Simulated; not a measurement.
# How long does CCSD(T) take for CH4AlFOS?

CH4AlFOS has 9 atoms, and is taken here as neutral and with spin multiplicity 1. A run at the CCSD(T)/def2-TZVPP level (233 basis functions) took 1.8 min, on 4 threads of an Arm Neoverse V2. Every run below took under five minutes.

Neighbour distances include: Al–F 1.69 Å, C–S 1.72 Å, Al–O 1.97 Å, C–O 1.22 Å. Single points, run with an electronic-structure code. Each one ran with 4 threads of an Arm Neoverse V2.

| Method | Basis | Energy (hartree) | Correlation energy (hartree) | HOMO–LUMO gap (eV) | Dipole (D) | Wall time | Notes |
| --- | --- | --- | --- | --- | --- | --- | --- |
| BLYP-D4 | def2-TZVPP (233 functions) | −856.38013 | – | 2.64 | – | 1.8 s |  |
| revPBE-D4 | def2-TZVPP (233 functions) | −856.21750 | – | 2.65 | – | 2.0 s |  |
| B97M-V | def2-TZVPP (233 functions) | −856.18559 | – | 3.18 | – | 8.0 s |  |
| r²SCAN-D4 | def2-TZVPP (233 functions) | −856.24401 | – | 3.02 | 6.01 | 4.5 s | also forces |
| HF | def2-SVP (98 functions) | −853.65771 | – | – | 6.19 | 0.50 s | also forces |
| HSE06-D4 | def2-TZVPP (233 functions) | −855.89591 | – | 4.04 | – | 3.0 s |  |
| PBE0-D4 | def2-TZVPP (233 functions) | −855.91953 | – | 4.83 | – | 2.8 s |  |
| r²SCANh-D4 | def2-TZVPP (233 functions) | −856.22636 | – | 3.84 | – | 4.8 s |  |
| B2PLYP | def2-TZVPP (233 functions) | −856.01928 | – | – | – | 4.8 s | 13 frozen orbitals |
| MP2 | def2-QZVPP (431 functions) | −855.15774 | −0.98149 | – | – | 17 s | 13 frozen orbitals |
| RPA@PBE | def2-TZVPP (233 functions) | −855.54078 | −1.46685 | – | – | 5.5 s | 13 frozen orbitals |
| CCSD(T) | def2-TZVPP (233 functions) | −855.12489 | −0.97779 | – | – | 1.8 min | 13 frozen orbitals |

With matching settings and hardware, B2PLYP/def2-TZVPP took about 2.6 times as long as BLYP-D4/def2-TZVPP, RPA@PBE/def2-TZVPP about 3.0 times and CCSD(T)/def2-TZVPP about 59 times. No ratio to BLYP-D4/def2-TZVPP is drawn for r²SCAN-D4/def2-TZVPP or MP2/def2-QZVPP, since the runs differ in settings.

The CCSD(T)/def2-TZVPP run was launched with `dft run in.yaml --threads 4 --pin off --events-out ev --progress --plain --max-ram 10444MiB`.

Each time is the wall time of a single run on a host shared with other jobs, which makes it rough. The program was a development build of December 2026, and later builds may differ in speed. Unless noted, its times include a search for a lower state from other starts. Results belong to these settings; their convergence is not shown here.
